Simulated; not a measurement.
# B2NHF at 11 levels of theory: results, times and hardware

B2NHF has 5 atoms, and is taken here as neutral and with spin multiplicity 2. A run at the CCSD(T)/def2-SVP level (61 basis functions) finished in 5.4 s, on 1 thread of an Arm Neoverse V1. Every run below took under ten seconds.

Neighbour distances: B–F 1.31 Å, B–N 1.41 Å, B–B 1.62 Å, N–H 1.02 Å. Single points, run with an electronic-structure code. Settings: def2-SVP (61 functions); unrestricted. Hardware for each run: 1 thread of an Arm Neoverse V1.

| Method | Energy (hartree) | Correlation energy (hartree) | Wall time | Notes |
| --- | --- | --- | --- | --- |
| BLYP | −204.68253 | – | 1.6 s |  |
| PBE | −204.49065 | – | 1.5 s |  |
| r²SCAN | −204.62251 | – | 3.9 s |  |
| HF | −203.67971 | – | 0.46 s |  |
| B3LYP | −204.73140 | – | 2.1 s |  |
| PBE0-D4 | −204.50284 | – | 2.0 s |  |
| ωB97M-V | −204.66187 | – | 9.6 s |  |
| B2PLYP | −204.54158 | – | 2.4 s | 4 frozen orbitals |
| MP2 | −204.16010 | −0.48039 | 0.50 s | 4 frozen orbitals |
| RPA@PBE | −204.39577 | −0.74884 | 2.0 s | 4 frozen orbitals |
| CCSD(T) | −204.19511 | −0.51540 | 5.4 s | 4 frozen orbitals |

No ratio to PBE is drawn for the higher levels, because of different settings or searches for a lower state. MP2 gives 93 % of the correlation energy of CCSD(T).

The CCSD(T) run was launched with `dft run run.yaml --threads 1 --pin off --max-ram 3480MiB --events-out events.jsonl --progress --plain --runs-dir runs`.

Times are wall-clock times, each measured once on a shared host, where other jobs can slow it. The program was a development build of December 2026, and later builds may differ in speed. Unless noted, its times include a search for a lower state from other starts. The results hold for the settings shown, and need not be converged.
